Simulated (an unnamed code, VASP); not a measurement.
# What HSE06 cost for WP47

The system is a slab of composition WP47. A run at the HSE06 level (48 atoms, 1×1×1 k mesh) needed 18 min in the unnamed code, on 7 threads of an Arm Neoverse V2.

Cell: 48 atoms, edges of 13.141, 13.298 and 18.000 Å, angles of 90°. Single points with forces, stress and populations, run with VASP 6.6.1. Settings: a 1×1×1 k mesh; spin-polarised.
- PBEsol (plane waves to 400 eV with PAW (P, W_sv)): largest force 0.076 eV/Å, net moment 0.81 μB
- r²SCAN (plane waves to 440 eV with PAW (P, W_sv)): largest force 0.429 eV/Å, net moment 1.00 μB

The cell is the same as above. Single points with forces, populations and analysis of states, run with the unnamed code. Settings: a 1×1×1 k mesh; spin-polarised. Hardware for each run: 7 threads of an Arm Neoverse V2.
- r²SCAN (plane waves to 500 eV with PAW): 2.4 min; gap 0.44 eV, largest force 0.334 eV/Å, net moment 1.00 μB
- HSE06 (plane waves to 420 eV with PAW): 18 min; largest force 0.327 eV/Å

No cost ratio is given, since the runs differ in settings. At one k point in this cell, the results of HSE06 may be off.

The HSE06 run was launched with `dft run in.yaml --threads 7 --pin off --max-ram 13300MiB --runs-dir r --events-out ev --progress --plain`.

Each time is the wall time of a single run on a host shared with other jobs, which makes it rough. The times of the unnamed code are those of a development build of December 2026. With spin, its times can include a search for a lower state. Gaps lie between the cell's highest filled and lowest empty level on the k mesh. Results belong to these settings; their convergence is not shown here.
